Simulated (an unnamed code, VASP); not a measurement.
# How long does r²SCAN take for Se?

The system is a periodic cell of composition Se. A relaxation of cell and atoms at the r²SCAN-D3(BJ) level (32 atoms, 4×4×2 k mesh) needed 18 min in the unnamed code, on 8 threads of an Arm Neoverse V2.

Starting cell: 32 atoms, space group P2_1/c, edges of 8.940, 8.802 and 14.455 Å, angles of 90°, 127.3° and 90°, 28.27 Å³ per atom. Relaxation of cell and atoms, run with the unnamed code. Settings: plane waves to 500 eV with PAW; a 4×4×2 k mesh; no spin polarisation. r²SCAN-D3(BJ) took 18 min on 8 threads of an Arm Neoverse V2. Result: relaxed volume 30.04 Å³/atom, gap 1.68 eV.

The cell is the same as at the start above. Single point with forces, stress and fields on a grid, run with VASP 6.6.1. Settings: plane waves to 500 eV with PAW (Se); a 4×4×2 k mesh; no spin polarisation; PBE-D3(BJ). Result: gap 1.12 eV, pressure 0.1 GPa, largest force 0.037 eV/Å.

The r²SCAN-D3(BJ) run was launched with `dft run input.yaml --threads 8 --pin off --max-ram 16384MiB --backend cpu --events-out ev --progress --plain --runs-dir out`.

Times are wall-clock times, each measured once on a shared host, where other jobs can slow it. The unnamed code was a development build of December 2026, and later builds may differ in speed. Gaps are read on the k mesh, which can miss the band edges. The results hold for the settings shown, and need not be converged.
